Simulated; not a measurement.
# C3H10AlNS: results and run times by method

C3H10AlNS (SMILES C[S][AlH][N](C)C) has 16 atoms, and is taken here as neutral and with spin multiplicity 1. A run at the CCSD(T)/def2-SVP level (142 basis functions) finished in 22 s, on 4 threads of an Arm Neoverse V1. Every run below took under a minute.

Neighbour distances include: Al–S 2.20 Å, C–S 1.84 Å, Al–N 1.79 Å, C–N 1.45 Å. Single points, run with an electronic-structure code. Each run used 4 threads of an Arm Neoverse V1.

| Method | Basis | Energy (hartree) | Correlation energy (hartree) | HOMO–LUMO gap (eV) | Dipole (D) | Wall time | Notes |
| --- | --- | --- | --- | --- | --- | --- | --- |
| PBE0 | def2-SVPD (211 functions) | −814.98594 | – | 6.05 | 2.53 | 6.3 s | also forces |
| MP2 | def2-TZVPP (348 functions) | −814.46124 | −0.99765 | – | – | 9.0 s | 14 frozen orbitals |
| CCSD(T) | def2-SVP (142 functions) | −813.94635 | −0.89901 | – | – | 22 s | 14 frozen orbitals |

No ratio to PBE0/def2-SVPD is drawn for MP2/def2-TZVPP or CCSD(T)/def2-SVP, since the runs differ in settings.

Another geometry was used too. Neighbour distances include: Al–S 2.20 Å, C–S 1.84 Å, Al–N 1.80 Å, C–N 1.45 Å. Single point, run with an electronic-structure code. Settings: def2-SVP (142 functions); no search from other starts. r²SCAN-D4 took 2.0 s on 4 threads of an Arm Neoverse V1. Result: energy −815.26802 hartree.

The CCSD(T)/def2-SVP run was launched with `dft run input.yaml --threads 4 --pin off --max-ram 7830MiB --events-out events.jsonl --progress --plain --runs-dir runs`.

Each time is the wall time of a single run on a shared host, where other jobs can slow it. The program was a development build of December 2026, and later builds may differ in speed. Unless noted, its times include a search for a lower state from other starts. The results hold for the settings shown, and need not be converged.
